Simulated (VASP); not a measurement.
What PBE and HSE06 cost for AcAl2

The system is a crystal of composition AcAl2. A run at the HSE06 level (3 atoms, 6×6×6 k mesh) took 54 min in VASP, with 1 MPI rank on an Intel Xeon.

Cell: 3 atoms, space group P6/mmm, edges of 4.525, 4.525 and 4.705 Å, angles of 90°, 90° and 120°, 27.81 Å³ per atom. Single points with forces and stress, computed with VASP 6.6.1. Settings: no spin polarisation.

Method  Basis                 k mesh   Gap (eV)  Pressure (GPa)  Wall time  Hardware
PBE     PAW (Ac, Al), 500 eV  10×10×8  none      0.0             59 s       1 MPI rank, Intel Xeon
r²SCAN  PAW (Ac, Al), 800 eV  10×10×8  none      0.4             8.0 min    1 MPI rank, AMD EPYC (Zen 5)
HSE06   PAW (Ac, Al), 400 eV  6×6×6    none      −0.2            54 min     1 MPI rank, Intel Xeon

No ratio to PBE is drawn for r²SCAN or HSE06, since the runs differ in hardware or settings. The times of r²SCAN and HSE06 include a first step with PBE, which took 96 s and 17 s.

Each step of the HSE06 run was launched with:
    mpirun -np 1 vasp_std > vasp.out

Times are wall-clock times, each measured once on a host shared with other jobs, which makes it rough. Results belong to these settings; their convergence is not shown here.
